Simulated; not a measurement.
# C3H3KO: results and run times by method

C3H3KO has 8 atoms, and is taken here as neutral and with spin multiplicity 1. A run at the r²SCAN-D4/def2-SVP level (95 basis functions) took 3.6 s, on 2 threads of an Intel Xeon at 2.5 GHz (Skylake/Cascade Lake). Every run below took under ten seconds.

Neighbour distances include: K–O 2.20 Å, K–C 2.66 to 3.29 Å, C–O 1.27 Å, C–C 1.32 to 1.36 Å. Single points, run with an electronic-structure code. Each one ran with 2 threads of an Intel Xeon at 2.5 GHz (Skylake/Cascade Lake).

| Method | Basis | Energy (hartree) | HOMO–LUMO gap (eV) | Wall time | Notes |
| --- | --- | --- | --- | --- | --- |
| r²SCAN-D4 | def2-SVP (95 functions) | −790.86572 | 3.00 | 3.6 s | no search from other starts |
| HF | STO-3G (36 functions) | −780.76113 | – | 0.53 s |  |

No cost ratio is given, since the runs differ in settings.

The r²SCAN-D4/def2-SVP run was launched with `dft run input.yaml --threads 2 --pin off --max-ram 4350MiB --events-out events.jsonl --progress --plain --runs-dir runs`.

Each time is the wall time of a single run on a shared host, where other jobs can slow it. The program was a development build of December 2026, and later builds may differ in speed. Unless noted, its times include a search for a lower state from other starts. The results hold for the settings shown, and need not be converged.
